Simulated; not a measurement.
# Timings for CH4NNaSi: HF and r²SCAN

CH4NNaSi has 8 atoms, and is taken here as neutral and with spin multiplicity 1. A run at the r²SCAN-D4/def2-SVP level (81 basis functions) took 1.5 s, on 2 threads of an Arm Neoverse V1. Every run below took under ten seconds.

Neighbour distances include: Na–Si 2.67 Å, Si–N 1.80 Å, Si–C 1.76 Å, Na–N 2.74 Å. Single points, run with an electronic-structure code. Each run used 2 threads of an Arm Neoverse V1.

| Method | Basis | Energy (hartree) | Wall time | Notes |
| --- | --- | --- | --- | --- |
| r²SCAN-D4 | def2-SVP (81 functions) | −546.68578 | 1.5 s | no search from other starts |
| HF | STO-3G (32 functions) | −538.80549 | 0.12 s |  |

No cost ratio is given, since the runs differ in settings.

The r²SCAN-D4/def2-SVP run was launched with `dft run input.yaml --threads 2 --pin off --max-ram 4350MiB --events-out events.jsonl --progress --plain --runs-dir runs`.

Each time is the wall time of a single run on a host shared with other jobs, which makes it rough. The times of the program are those of a development build of December 2026. Unless noted, its times include a search for a lower state from other starts. The results hold for the settings shown, and need not be converged.
